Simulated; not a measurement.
# The cost of calculations on BPH4Cl2

BPH4Cl2 has 8 atoms, and is taken here as neutral and with spin multiplicity 1. A geometry optimisation at the B3LYP-D4/6-31G* level (80 basis functions) took 27 s, on 2 threads of an Arm Neoverse V2. Every run below took under a minute.

Neighbour distances at the start: B–Cl 1.76 Å, P–H 1.42 Å, B–H 1.19 Å. No bond of normal length joins BHCl2 and PH3, which come within 1.87 Å. Geometry optimisation, computed with an electronic-structure code. Settings: 6-31G* (80 functions). B3LYP-D4 took 27 s on 2 threads of an Arm Neoverse V2. Result: energy −1289.06966 hartree, dipole 0.80 D.

Neighbour distances at the start: B–Cl 1.76 to 1.83 Å, P–H 1.43 to 1.44 Å, B–H 1.20 Å. No bond of normal length joins BHCl2 and PH3, which come within 2.19 Å. Geometry optimisation, computed with an electronic-structure code. Settings: def2-SVPD (130 functions). PBE-D4 took 3.8 s on 4 threads of an AMD EPYC 9R45 (Zen 5). Result: energy −1288.08036 hartree, dipole 0.42 D.

The B3LYP-D4/6-31G* run was launched with `dft run input.yaml --threads 2 --pin off --max-ram 3072MiB --backend cpu --events-out ev --progress --plain --runs-dir out`.

Times are wall-clock times, each measured once on a host shared with other jobs, which makes it rough. The times of the program are those of a development build of December 2026. Unless noted, its times include a search for a lower state from other starts. Results belong to these settings; their convergence is not shown here.
